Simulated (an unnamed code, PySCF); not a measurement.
# How long does CCSD(T) take for C3H9AlCl3N?

C3H9AlCl3N has 17 atoms, and is taken here as neutral and with spin multiplicity 1. A run at the CCSD(T)/def2-TZVP level (302 basis functions) needed 2.8 min in the unnamed code, on 8 threads of an Arm Neoverse V2.

Neighbour distances: Al–Cl 2.13 Å, Al–N 2.02 Å, C–N 1.48 Å, C–H 1.10 Å. Single points, computed with the unnamed code.

| Method | Basis | Energy (hartree) | Dipole (D) | Wall time | Hardware | Notes |
| --- | --- | --- | --- | --- | --- | --- |
| LDA | def2-TZVPP | −1790.80417 | 6.21 | 1.9 s | 1 × NVIDIA H100 + 4 threads, AMD EPYC 7R13 (Zen 3) | also forces |
| PBE-D4 | def2-TZVPP | −1796.96769 | 6.21 | 2.7 s | 1 × NVIDIA H100 + 4 threads, AMD EPYC 7R13 (Zen 3) | also forces |
| B97M-V | def2-TZVPP | −1797.47915 | 6.26 | 4.2 s | 1 × NVIDIA H100 + 4 threads, AMD EPYC 7R13 (Zen 3) | also forces |
| r²SCAN-D4 | def2-TZVPP | −1797.68303 | 6.39 | 3.0 s | 1 × NVIDIA H100 + 4 threads, AMD EPYC 7R13 (Zen 3) | also forces |
| B3LYP-D4 | def2-TZVPP | −1797.99641 | 6.38 | 2.5 s | 1 × NVIDIA H100 + 4 threads, AMD EPYC 7R13 (Zen 3) | also forces |
| PBE0-D4 | def2-TZVPP | −1797.13270 | 6.40 | 2.0 s | 1 × NVIDIA H100 + 4 threads, AMD EPYC 7R13 (Zen 3) | also forces |
| ωB97M-V | def2-TZVPP | −1797.72846 | 6.39 | 3.2 s | 1 × NVIDIA H100 + 4 threads, AMD EPYC 7R13 (Zen 3) | also forces |
| B2PLYP | def2-TZVPP | −1797.23146 | – | 2.8 s | 1 × NVIDIA H100 + 4 threads, AMD EPYC 7R13 (Zen 3) |  |
| MP2 | def2-TZVPP | −1795.48662 | – | 1.6 s | 1 × NVIDIA H100 + 4 threads, AMD EPYC 7R13 (Zen 3) |  |
| CCSD(T) | def2-TZVP (302 functions) | −1795.60005 | – | 2.8 min | 8 threads, Arm Neoverse V2 |  |
| CCSD(T) | def2-TZVPP | −1795.63561 | – | 16 s | 1 × NVIDIA H100 + 4 threads, AMD EPYC 7R13 (Zen 3) |  |

No ratio to PBE-D4/def2-TZVPP is drawn for the higher levels, because of different hardware or settings or a GPU on a shared host.

Neighbour distances: Al–Cl 2.13 Å, Al–N 2.02 Å, C–N 1.48 Å, C–H 1.10 Å. Single points, run with PySCF 2.14.0. Settings: density fitting. Each run used 4 threads of an Intel Xeon 6975P-C (Granite Rapids).

| Method | Basis | Energy (hartree) | Correlation energy (hartree) | HOMO–LUMO gap (eV) | Dipole (D) | Notes |
| --- | --- | --- | --- | --- | --- | --- |
| PBE-D4 | def2-TZVPP (418 functions) | −1796.96787 | – | 6.61 | 6.21 |  |
| r²SCAN-D4 | def2-TZVPP (418 functions) | −1797.68337 | – | 7.52 | 6.40 |  |
| PBE0-D4 | def2-TZVPP (418 functions) | −1797.13279 | – | 8.83 | 6.40 |  |
| PBE-QIDH | def2-TZVPP (418 functions) | −1796.76634 | – | – | – | 24 frozen orbitals |
| MP2 | def2-TZVPP (418 functions) | −1795.48622 | −1.39946 | – | – | 24 frozen orbitals |
| CCSD(T) | def2-SVP (173 functions) | −1794.53909 | −1.19215 | – | – | 24 frozen orbitals |

The CCSD(T)/def2-TZVP run was launched with `dft run input.yaml --threads 8 --pin off --max-ram 18432MiB --backend cpu --events-out ev --progress --plain --runs-dir out`.

Each time is the wall time of a single run on a host shared with other jobs, which makes it rough. Other jobs may have used the GPU too. The times of the unnamed code are those of a development build of December 2026. Unless noted, its times include a search for a lower state from other starts. The results hold for the settings shown, and need not be converged.
